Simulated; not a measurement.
# The cost of calculations on Si3H3O

Si3H3O (SMILES O1[Si][SiH2][SiH]1) has 7 atoms, and is taken here as neutral and with spin multiplicity 2. A run at the CCSD(T)/def2-SVP level (83 basis functions) finished in 9.9 s, on 2 threads of an AMD EPYC 7R43 (Zen 3).

Neighbour distances: Si–Si 2.38 to 2.52 Å, Si–O 1.67 to 1.76 Å, Si–H 1.50 to 1.51 Å. Single points, run with an electronic-structure code. Settings: unrestricted. Each one ran with 2 threads of an AMD EPYC 7R43 (Zen 3).

| Method | Basis | Energy (hartree) | Correlation energy (hartree) | Wall time | Notes |
| --- | --- | --- | --- | --- | --- |
| MP2 | def2-TZVPP (199 functions) | −943.98829 | −0.53894 | 14 s | 16 frozen orbitals |
| CCSD(T) | def2-SVP (83 functions) | −943.53614 | −0.49673 | 9.9 s | 16 frozen orbitals |

No ratio is drawn from the two times, since the runs differ in settings. ⟨S²⟩ of the unrestricted determinant reaches 1.02, against 0.75 for a pure spin state. The T1 diagnostic reaches 0.046, so coupled cluster is less dependable here than usual.

The CCSD(T)/def2-SVP run was launched with `dft run input.yaml --threads 2 --pin off --max-ram 4350MiB --events-out events.jsonl --progress --plain --runs-dir runs`.

Times are wall-clock times, each measured once on a host shared with other jobs, which makes it rough. The times of the program are those of a development build of December 2026. Unless noted, its times include a search for a lower state from other starts. Results belong to these settings; their convergence is not shown here.
